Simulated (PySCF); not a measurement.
# How long does PBE0 take for C5H8F3OP?

C5H8F3OP (SMILES O=[PH]1CCC(C(F)(F)F)C1) has 18 atoms, and is taken here as neutral and with spin multiplicity 1. An NMR calculation at the PBE0/pcSseg-1 level (217 basis functions) finished in 23 s in PySCF, on 1 thread of an AMD EPYC 9R45 (Zen 5).

Neighbour distances include: P–O 1.49 Å, C–P 1.84 Å, C–F 1.34 Å, C–C 1.51 to 1.53 Å. NMR calculations, run with PySCF 2.14.0 (with in-house routines). Settings: pcSseg-1 (217 functions); density fitting. Hardware for each run: 1 thread of an AMD EPYC 9R45 (Zen 5).

| Method | Mean C shielding (ppm) | Mean H shielding (ppm) | HOMO–LUMO gap (eV) | Wall time | Notes |
| --- | --- | --- | --- | --- | --- |
| KT2 | 129.7 | 28.66 | 6.05 | 36 s |  |
| PBE0 | 131.8 | 28.63 | 8.80 | 23 s | continuum solvent, tetrahydrofuran |

No cost ratio is given, since the runs differ in settings.

Times are wall-clock times, each measured once on a shared host, where other jobs can slow it. The results hold for the settings shown, and need not be converged.
